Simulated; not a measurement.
# Timings for Si2O4: PBE, PBE0 and more

Si2O4 has 6 atoms, and is taken here as neutral and with spin multiplicity 3, which need not be its ground state. A run at the PBE0-D4/def2-TZVP level (198 basis functions) finished in 35 s, on 2 threads of an Arm Neoverse V2. Every run below took under a minute.

Neighbour distances: Si–Si 2.40 Å, Si–O 1.51 to 1.68 Å. Single points, run with an electronic-structure code. Settings: def2-TZVP (198 functions); unrestricted; no search from other starts. Each run used 2 threads of an Arm Neoverse V2.
- PBE-D4 (started from an earlier run): 6.0 s; energy −879.47870 hartree
- r²SCAN-D4 (started from an earlier run): 15 s; energy −879.87214 hartree
- PBE0-D4: 35 s; energy −879.48399 hartree

No ratio to PBE-D4 is drawn for r²SCAN-D4 or PBE0-D4, because of different settings or a start from an earlier run.

The PBE0-D4 run was launched with `dft run in.yaml --threads 2 --pin off --events-out ev --progress --plain --max-ram 4352MiB`.

Each time is the wall time of a single run on a shared host, where other jobs can slow it. The program was a development build of December 2026, and later builds may differ in speed. The results hold for the settings shown, and need not be converged.
